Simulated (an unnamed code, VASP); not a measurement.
# HfTaO3: PBEsol and r²SCAN

The system is a crystal of composition HfTaO3. A relaxation of cell and atoms at the r²SCAN level (5 atoms, 10×10×10 k mesh) finished in 3.5 min in the unnamed code, on 1 thread of an Arm Neoverse V1.

Starting cell: 5 atoms, space group Pm-3m, edges of 3.980 Å, angles of 90°, 12.61 Å³ per atom. Relaxation of cell and atoms, run with the unnamed code. Further output: populations. Settings: plane waves to 500 eV with PAW; a 10×10×10 k mesh; spin-polarised. r²SCAN took 3.5 min on 1 thread of an Arm Neoverse V1. Result: relaxed volume 12.64 Å³/atom, no gap, net moment 1.87 μB.

Another cell: 5 atoms, space group Pm-3m, edges of 3.962 Å, angles of 90°, 12.44 Å³ per atom. Single point, run with VASP 6.6.1. Settings: plane waves to 520 eV with PAW (Hf_pv, O, Ta_pv); a 10×10×10 k mesh; no spin polarisation; PBEsol. Result: no gap, pressure 0.0 GPa.

The r²SCAN run was launched with `dft run input.yaml --threads 1 --pin off --max-ram 2560MiB --backend cpu --events-out ev --progress --plain --runs-dir out`.

Each time is the wall time of a single run on a shared host, where other jobs can slow it. The unnamed code was a development build of December 2026, and later builds may differ in speed. With spin, its times can include a search for a lower state. Some runs may not have reached the lowest state. Results belong to these settings; their convergence is not shown here.
